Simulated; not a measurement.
C5H10Si2 at 3 levels of theory: results, times and hardware

C5H10Si2 (SMILES CC1=C[SiH]([SiH3])C=C1) has 17 atoms, and is taken here as neutral and with spin multiplicity 1. A run at the CCSD(T)/def2-SVP level (156 basis functions) finished in 86 s, on 2 threads of an Intel Xeon at 2.5 GHz (Skylake/Cascade Lake). Every run below took under five minutes.

Neighbour distances include: Si–Si 2.35 Å, Si–C 1.87 to 1.88 Å, C–C 1.35 to 1.50 Å, Si–H 1.49 Å. Single points, computed with an electronic-structure code. Hardware for each run: 2 threads of an Intel Xeon at 2.5 GHz (Skylake/Cascade Lake).

Method   Basis                       Energy (hartree)  Correlation energy (hartree)  Wall time  Notes
MP2      def2-TZVPP (379 functions)  −774.13949        −1.05335                      50 s       15 frozen orbitals
CCSD(T)  def2-SVP (156 functions)    −773.65003        −0.97985                      86 s       15 frozen orbitals

No cost ratio is given, since the runs differ in settings.

Another geometry was used too. Neighbour distances include: Si–Si 2.31 Å, Si–C 1.88 to 1.89 Å, C–C 1.34 to 1.49 Å, Si–H 1.47 Å. Single point, computed with an electronic-structure code. Settings: def2-SVP (156 functions); no search from other starts. r²SCAN-D4 took 6.6 s on 2 threads of an Intel Xeon at 2.5 GHz (Skylake/Cascade Lake). Result: energy −774.99908 hartree, HOMO–LUMO gap 3.64 eV.

The CCSD(T)/def2-SVP run was launched with:
    dft run input.yaml --threads 2 --pin off --max-ram 5220MiB --events-out events.jsonl --progress --plain --runs-dir runs

Each time is the wall time of a single run on a host shared with other jobs, which makes it rough. The times of the program are those of a development build of December 2026. Unless noted, its times include a search for a lower state from other starts. Results belong to these settings; their convergence is not shown here.
